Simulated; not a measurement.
# SnSi2HF at 2 levels of theory: results, times and hardware

SnSi2HF (SMILES F[SiH]=[Si]=[Sn]) has 5 atoms, and is taken here as neutral and with spin multiplicity 3, which need not be its ground state. A run at the r²SCAN-D4/def2-SVP level (81 basis functions) needed 4.2 s, on 2 threads of an Intel Xeon Platinum 8259CL (Cascade Lake). Every run below took under ten seconds.

Neighbour distances: Sn–Si 2.39 Å, Si–Si 2.23 Å, Si–F 1.65 Å, Si–H 1.47 Å. Single points, run with an electronic-structure code. Settings: unrestricted. Each run used 2 threads of an Intel Xeon Platinum 8259CL (Cascade Lake).

| Method | Basis | Energy (hartree) | Wall time | Notes |
| --- | --- | --- | --- | --- |
| r²SCAN-D4 | def2-SVP (81 functions) | −893.40791 | 4.2 s | no search from other starts; core potential |
| HF | STO-3G (51 functions) | −6632.96057 | 9.6 s |  |

No ratio is drawn from the two times, since the runs differ in settings. ⟨S²⟩ of the unrestricted determinant reaches 2.51, against 2.00 for a pure spin state.

The r²SCAN-D4/def2-SVP run was launched with `dft run input.yaml --threads 2 --pin off --max-ram 4350MiB --events-out events.jsonl --progress --plain --runs-dir runs`.

Times are wall-clock times, each measured once on a shared host, where other jobs can slow it. The program was a development build of December 2026, and later builds may differ in speed. Unless noted, its times include a search for a lower state from other starts. The results hold for the settings shown, and need not be converged.
